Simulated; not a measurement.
# Timings for BSO: PBE, CCSDT(Q) and more

BSO has 3 atoms, and is taken here as neutral and with spin multiplicity 4, which need not be its ground state. A run at the CCSDT(Q)/cc-pVDZ level (46 basis functions) needed 2.5 min, on 1 thread of an Intel Xeon at 2.5 GHz. Every run below took under five minutes.

Neighbour distances: S–O 1.51 Å, B–S 1.76 Å. Single points, run with an electronic-structure code. Settings: cc-pVDZ (46 functions); unrestricted. Each one ran with 1 thread of an Intel Xeon at 2.5 GHz.

| Method | Energy (hartree) | Correlation energy (hartree) | Dipole (D) | Wall time | Notes |
| --- | --- | --- | --- | --- | --- |
| LDA | −495.87319 | – | – | 3.6 s |  |
| PBE | −497.78208 | – | – | 7.5 s |  |
| r²SCAN | −497.99132 | – | 1.32 | 12 s | also forces |
| HF | −496.91258 | – | – | 8.6 s |  |
| B3LYP | −498.07401 | – | – | 6.0 s |  |
| PBE0 | −497.80863 | – | 1.40 | 6.0 s | also forces |
| ωB97M-V | −498.00133 | – | 1.48 | 16 s | also forces |
| PBE-QIDH | −497.65863 | – | – | 11 s | 7 frozen orbitals |
| MP2 | −497.22802 | −0.31544 | – | 8.1 s | 7 frozen orbitals |
| RPA@PBE | −497.43390 | −0.57560 | – | 16 s | 7 frozen orbitals |
| CCSD(T) | −497.27751 | −0.36493 | – | 35 s | 7 frozen orbitals; also forces |
| BCCD(T) | −497.27802 | −0.36544 | – | 29 s | 7 frozen orbitals |
| CCSDT(Q) | −497.28180 | −0.36922 | – | 2.5 min | 7 frozen orbitals |

No ratio to PBE is drawn for the higher levels, because of different settings or searches for a lower state. CCSDT(Q) lies 4.29 millihartree below CCSD(T). The T1 diagnostic reaches 0.055, so coupled cluster is less dependable here than usual. A busy host probably lengthened several of these runs.

The CCSDT(Q) run was launched with `dft run in.yaml --threads 1 --pin off --events-out ev --progress --plain --max-ram 2393MiB`.

Times are wall-clock times, each measured once on a host shared with other jobs, which makes it rough. The times of the program are those of a development build of December 2026. Unless noted, its times include a search for a lower state from other starts. Results belong to these settings; their convergence is not shown here.
